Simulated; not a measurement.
# Si4H4 at 2 levels of theory: results, times and hardware

Si4H4 (SMILES [Si]1#[Si][SiH2][SiH2]1) has 8 atoms, and is taken here as neutral and with spin multiplicity 1. A run at the r²SCAN-D4/def2-SVP level (92 basis functions) took 5.4 s, on 1 thread of an Intel Xeon at 2.5 GHz (Skylake/Cascade Lake). Every run below took under ten seconds.

Neighbour distances: Si–Si 2.31 to 2.37 Å, Si–H 1.47 Å. Single points, run with an electronic-structure code. Hardware for each run: 1 thread of an Intel Xeon at 2.5 GHz (Skylake/Cascade Lake).
- r²SCAN-D4 (def2-SVP, 92 functions; no search from other starts): 5.4 s; energy −1159.79230 hartree, HOMO–LUMO gap 0.55 eV
- HF (STO-3G, 40 functions): 0.78 s; energy −1144.60476 hartree

No ratio is drawn from the two times, since the runs differ in settings.

The r²SCAN-D4/def2-SVP run was launched with `dft run input.yaml --threads 1 --pin off --max-ram 2610MiB --events-out events.jsonl --progress --plain --runs-dir runs`.

Times are wall-clock times, each measured once on a host shared with other jobs, which makes it rough. The times of the program are those of a development build of December 2026. Unless noted, its times include a search for a lower state from other starts. Results belong to these settings; their convergence is not shown here.
